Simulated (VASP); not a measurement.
# In3P3: results and run times by method

The system is a slab of composition In3P3. A run at the r²SCAN level (6 atoms, 7×5×1 k mesh) finished in 21 min in VASP, with 1 MPI rank on an AMD EPYC (Zen 5).

Starting cell: 6 atoms, edges of 4.157, 5.878 and 19.157 Å, angles of 90°. Relaxation of the atoms, computed with VASP 6.6.1. Settings: plane waves to 520 eV with PAW (In_d, P); an 8×6×1 k mesh; no spin polarisation. PBEsol took 33 min with 4 MPI ranks on an Intel Xeon Platinum 8259CL (Cascade Lake). Result: gap 0.54 eV.

Another structure of this composition: 6 atoms, edges of 4.177, 5.907 and 20.177 Å, angles of 90°. Single point with forces and stress, run with VASP 6.6.1. Settings: plane waves to 440 eV with PAW (In_d, P); a 7×5×1 k mesh; no spin polarisation. r²SCAN took 21 min with 1 MPI rank on an AMD EPYC (Zen 5). Result: gap 1.04 eV, largest force 0.020 eV/Å.

The time of r²SCAN includes a first step with PBE, which took 4.3 min.

Each step of the r²SCAN run was launched with `mpirun -np 1 vasp_std > vasp.out`.

Each time is the wall time of a single run on a host shared with other jobs, which makes it rough. Gaps lie between the cell's highest filled and lowest empty level on the k mesh. Results belong to these settings; their convergence is not shown here.
